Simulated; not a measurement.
# Timings for BSi24O48: PBE, HSE06 and more

The system is a supercell of composition BSi24O48 with a charge of +2 per cell. A run at the HSE06 level (73 atoms, 1×1×1 k mesh) needed 27 s, on one NVIDIA H100 GPU and 4 threads of an AMD EPYC 7R13 (Zen 3), building on an earlier run. Every run below took under a minute.

Cell: 73 atoms, edges of 10.037, 10.037 and 11.019 Å, angles of 90°, 90° and 120°, 13.17 Å³ per atom. Single points with forces, run with an electronic-structure code. Settings: spin-polarised; total moment held. Each run used one NVIDIA H100 GPU and 4 threads of an AMD EPYC 7R13 (Zen 3).

| Method | Basis | k mesh | Gap (eV) | Largest force (eV/Å) | Net moment (μB) | Wall time | Notes |
| --- | --- | --- | --- | --- | --- | --- | --- |
| PBE | PAW, 420 eV | 2×2×2 shifted | 2.30 | 0.032 | 1.00 | 14 s | started from an earlier run; also populations, field gradients and analysis of states |
| r²SCAN | PAW, 500 eV | 1×1×1 | 3.24 | 0.318 | 1.00 | 3.7 s |  |
| HSE06 | PAW, 420 eV | 1×1×1 | 3.95 | 0.401 | 1.00 | 27 s | started from an earlier run; also populations, field gradients and analysis of states |

No ratio to PBE is drawn for r²SCAN or HSE06, since the runs differ in settings.

Times are wall-clock times, each measured once on a host shared with other jobs, which makes it rough. Other jobs may have used the GPU too. The program was a development build of December 2026, and later builds may differ in speed. With spin, its times can include a search for a lower state. Gaps lie between the cell's highest filled and lowest empty level on the k mesh. The 1×1×1 mesh is coarse, and a denser one would cost more. Results belong to these settings; their convergence is not shown here.
